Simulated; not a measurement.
# The cost of calculations on C7H19NSn

C7H19NSn has 28 atoms, and is taken here as neutral and with spin multiplicity 1. A run at the CCSD(T)/def2-TZVP level (412 basis functions) finished in 48 s, on one NVIDIA H100 GPU and 2 threads of an AMD EPYC 7R13 (Zen 3), building on an earlier run. Every run below took under a minute.

Neighbour distances include: Sn–N 2.06 Å, Sn–C 2.17 to 2.18 Å, C–N 1.45 Å, C–C 1.53 Å. Single points, run with an electronic-structure code. Settings: no search from other starts. Hardware for each run: one NVIDIA H100 GPU and 2 threads of an AMD EPYC 7R13 (Zen 3).

| Method | Basis | Energy (hartree) | Correlation energy (hartree) | HOMO–LUMO gap (eV) | Dipole (D) | Wall time | Notes |
| --- | --- | --- | --- | --- | --- | --- | --- |
| PBE-D4 | def2-TZVP (412 functions) | −546.89571 | – | 4.22 | 0.93 | 3.9 s | density fitting; core potential; started from an earlier run; also forces |
| r²SCAN-D4 | def2-TZVP (412 functions) | −547.22366 | – | 4.90 | 0.97 | 4.5 s | density fitting; core potential; started from an earlier run; also forces |
| HF | STO-3G (86 functions) | −6290.01800 | – | 17.26 | – | 1.9 s |  |
| PBE0-D4 | def2-TZVP (412 functions) | −546.96130 | – | 6.39 | – | 2.3 s | density fitting; core potential; started from an earlier run |
| RPA@PBE | def2-TZVP (412 functions) | −546.76821 | −2.83060 | – | – | 4.8 s | 12 frozen orbitals; core potential; started from an earlier run |
| CCSD(T) | def2-TZVP (412 functions) | −545.94195 | −1.90772 | – | – | 48 s | 12 frozen orbitals; core potential; started from an earlier run |

No ratio to PBE-D4/def2-TZVP is drawn for the higher levels, because of different settings or a start from an earlier run.

The CCSD(T)/def2-TZVP run was launched with `dft run in.yaml --threads 2 --pin off --events-out ev --progress --plain --max-ram 32768MiB --backend cuda --devices 0, --max-vram 18GiB`.

Times are wall-clock times, each measured once on a host shared with other jobs, which makes it rough. Other jobs may have used the GPU too. The program was a development build of December 2026, and later builds may differ in speed. The results hold for the settings shown, and need not be converged.
